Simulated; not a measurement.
CH7BGaN at 11 levels of theory: results, times and hardware

CH7BGaN (SMILES [CH3][GaH][BH]N) has 11 atoms, and is taken here as neutral and with spin multiplicity 1. A run at the CCSD(T)/def2-TZVPP level (239 basis functions) needed 95 s, on 4 threads of an Arm Neoverse V2.

Neighbour distances include: Ga–C 1.98 Å, Ga–B 2.09 Å, B–N 1.39 Å, Ga–H 1.59 Å. Single points, run with an electronic-structure code. Each run used 4 threads of an Arm Neoverse V2.

Method      Basis                       Energy (hartree)  Correlation energy (hartree)  HOMO–LUMO gap (eV)  Dipole (D)  Wall time  Notes
BLYP-D4     def2-TZVPP (239 functions)  −2046.86269       –                             3.64                –           1.6 s
revPBE-D4   def2-TZVPP (239 functions)  −2046.68233       –                             3.78                –           1.4 s
B97M-V      def2-TZVPP (239 functions)  −2046.47359       –                             4.06                –           6.5 s
r²SCAN-D4   def2-TZVPP (239 functions)  −2046.75407       –                             4.21                2.44        3.4 s      also forces
HSE06-D4    def2-TZVPP (239 functions)  −2046.43026       –                             4.88                –           2.1 s
PBE0-D4     def2-TZVPP (239 functions)  −2046.43902       –                             5.65                –           2.1 s
r²SCAN0-D4  def2-TZVPP (239 functions)  −2046.71731       –                             5.95                –           3.3 s
PBE-QIDH    def2-TZVPP (239 functions)  −2046.07851       –                             –                   –           3.6 s      12 frozen orbitals
MP2         def2-QZVPP (470 functions)  −2045.44732       −1.01001                      –                   –           15 s       12 frozen orbitals
RPA@PBE     def2-TZVPP (239 functions)  −2045.54446       −1.21018                      –                   –           3.8 s      12 frozen orbitals
CCSD(T)     def2-TZVPP (239 functions)  −2045.18477       −0.79358                      –                   –           95 s       12 frozen orbitals

With matching settings and hardware, PBE-QIDH/def2-TZVPP took about 2.3 times as long as BLYP-D4/def2-TZVPP, RPA@PBE/def2-TZVPP about 2.4 times and CCSD(T)/def2-TZVPP about 61 times. No ratio to BLYP-D4/def2-TZVPP is drawn for r²SCAN-D4/def2-TZVPP or MP2/def2-QZVPP, since the runs differ in settings.

The CCSD(T)/def2-TZVPP run was launched with:
    dft run in.yaml --threads 4 --pin off --events-out ev --progress --plain --max-ram 10444MiB

Each time is the wall time of a single run on a host shared with other jobs, which makes it rough. The program was a development build of December 2026, and later builds may differ in speed. Unless noted, its times include a search for a lower state from other starts. Results belong to these settings; their convergence is not shown here.
